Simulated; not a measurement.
# The cost of calculations on AsH3

AsH3 has 4 atoms, and is taken here with a charge of −1 and with spin multiplicity 2. A run at the CCSD(T)/def2-TZVPP level (90 basis functions) took 13 s, on 1 thread of an Intel Xeon Platinum 8259CL (Cascade Lake). Every run below took under a minute.

Neighbour distances: As–H 1.54 Å. No bond of normal length joins AsH2 and H, which come within 2.31 Å. Single points, computed with an electronic-structure code. Settings: def2-TZVPP (90 functions); unrestricted. Each one ran with 1 thread of an Intel Xeon Platinum 8259CL (Cascade Lake).

| Method | Energy (hartree) | Correlation energy (hartree) | Wall time | Notes |
| --- | --- | --- | --- | --- |
| PBE | −2237.25770 | – | 1.6 s |  |
| SVWN5 | −2234.29064 | – | 0.97 s |  |
| r²SCAN | −2237.59148 | – | 3.3 s |  |
| HF | −2235.84662 | – | 1.2 s |  |
| B3LYP | −2237.65226 | – | 1.9 s |  |
| PBE0-D4 | −2237.32565 | – | 1.8 s |  |
| ωB97M-V | −2237.45393 | – | 6.9 s |  |
| B2PLYP | −2237.21681 | – | 3.3 s | 9 frozen orbitals |
| MP2 | −2236.14265 | −0.29601 | 1.4 s | 9 frozen orbitals |
| RPA@PBE | −2236.32355 | −0.50221 | 2.5 s | 9 frozen orbitals |
| CCSD(T) | −2236.17285 | −0.32621 | 13 s | 9 frozen orbitals |

No ratio to PBE is drawn for the higher levels, because of different settings or searches for a lower state. MP2 gives 91 % of the correlation energy of CCSD(T).

The CCSD(T) run was launched with `dft run in.yaml --threads 1 --pin off --max-ram 3480MiB --events-out events.jsonl --progress --plain --runs-dir runs`.

Times are wall-clock times, each measured once on a host shared with other jobs, which makes it rough. The times of the program are those of a development build of December 2026. Unless noted, its times include a search for a lower state from other starts. The results hold for the settings shown, and need not be converged.
